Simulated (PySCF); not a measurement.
# The cost of calculations on CH9NSi2

CH9NSi2 has 13 atoms, and is taken here as neutral and with spin multiplicity 1. An NMR calculation at the PBE0/pcSseg-1 level (127 basis functions) needed 11 s in PySCF, on 1 thread of an Arm Neoverse V2.

Neighbour distances include: Si–Si 2.26 Å, Si–N 1.74 Å, C–N 1.37 Å, Si–H 1.53 to 1.66 Å. No bond of normal length joins CH6NSi2, H, H and H, which come within 1.34 Å. TDDFT calculation with polarisability and fields on a grid, computed with PySCF 2.14.0 (with in-house routines). Settings: def2-SVPD (160 functions); density fitting. ωB97X-D (5 singlets and 2 triplets) took 17 s on 1 thread of an Arm Neoverse V2. Result: lowest singlet excitation 5.48 eV, HOMO–LUMO gap 10.08 eV.

The geometry is the same as above. NMR calculation with field gradients and fields on a grid, run with PySCF 2.14.0 (with in-house routines). Settings: pcSseg-1 (127 functions); density fitting. PBE0 took 11 s on 1 thread of an Arm Neoverse V2. Result: mean C shielding 96.8 ppm, mean H shielding 25.37 ppm, HOMO–LUMO gap 6.68 eV.

Times are wall-clock times, each measured once on a shared host, where other jobs can slow it. Results belong to these settings; their convergence is not shown here.
